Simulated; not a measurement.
# Ti3MoTl3 at 2 levels of theory: results, times and hardware

The system is a crystal of composition Ti3MoTl3. A run at the r²SCAN level (7 atoms, 6×6×6 k mesh) finished in 17 s, on 1 thread of an AMD EPYC 9R45 (Zen 5). Every run below took under a minute.

Cell: 7 atoms, space group R3m, edges of 5.624 Å, angles of 107.7°, 20.77 Å³ per atom. Single points with forces and stress, computed with an electronic-structure code. Settings: a 6×6×6 k mesh; no spin polarisation. Each run used 1 thread of an AMD EPYC 9R45 (Zen 5).

| Method | Basis | Gap (eV) | Pressure (GPa) | Largest force (eV/Å) | Wall time |
| --- | --- | --- | --- | --- | --- |
| PBE | PAW, 420 eV | none | 0.1 | 0.053 | 8.0 s |
| r²SCAN | PAW, 500 eV | none | −2.1 | 0.068 | 17 s |

No cost ratio is given, since the runs differ in settings.

The r²SCAN run was launched with `dft run input.yaml --threads 1 --pin off --max-ram 2560MiB --backend cpu --events-out ev --progress --plain --runs-dir out`.

Times are wall-clock times, each measured once on a host shared with other jobs, which makes it rough. The times of the program are those of a development build of December 2026. The results hold for the settings shown, and need not be converged.
